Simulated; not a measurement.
# What PBE and HSE06 cost for ZrSn7O16

The system is a supercell of composition ZrSn7O16 with a charge of +1 per cell. A run at the HSE06 level (24 atoms, 1×1×1 shifted k mesh) finished in 22 s, on 8 threads of an Intel Xeon 6975P-C (Granite Rapids), building on an earlier run. Every run below took under a minute.

Cell: 24 atoms, edges of 6.827, 6.827 and 6.476 Å, angles of 90°, 12.58 Å³ per atom. Single points with forces, run with an electronic-structure code. Settings: a 1×1×1 shifted k mesh; spin-polarised; total moment held. Each run used 8 threads of an Intel Xeon 6975P-C (Granite Rapids).
- PBE (plane waves to 550 eV with PAW (an earlier set)): 2.9 s; gap 0.20 eV, largest force 0.012 eV/Å, net moment 1.00 μB
- r²SCAN (plane waves to 500 eV with PAW (an earlier set)): 5.1 s; gap 0.30 eV, largest force 0.286 eV/Å, net moment 1.00 μB
- HSE06 (plane waves to 420 eV with PAW (an earlier set); started from an earlier run; also populations, field gradients and analysis of states): 22 s; gap 0.89 eV, largest force 0.284 eV/Å, net moment 1.00 μB

No ratio to PBE is drawn for r²SCAN or HSE06, since the runs differ in settings. At one k point in this cell, the results of HSE06 may be off.

The HSE06 run was launched with `dft run input.yaml --threads 8 --pin off --max-ram 18841MiB --backend cpu --events-out ev --progress --plain --runs-dir out`.

Each time is the wall time of a single run on a shared host, where other jobs can slow it. The times of the program are those of a development build of December 2026. With spin, its times can include a search for a lower state. Gaps lie between the cell's highest filled and lowest empty level on the k mesh. The 1×1×1 mesh is coarse, and a denser one would cost more. Some runs may not have reached the lowest state. Results belong to these settings; their convergence is not shown here.
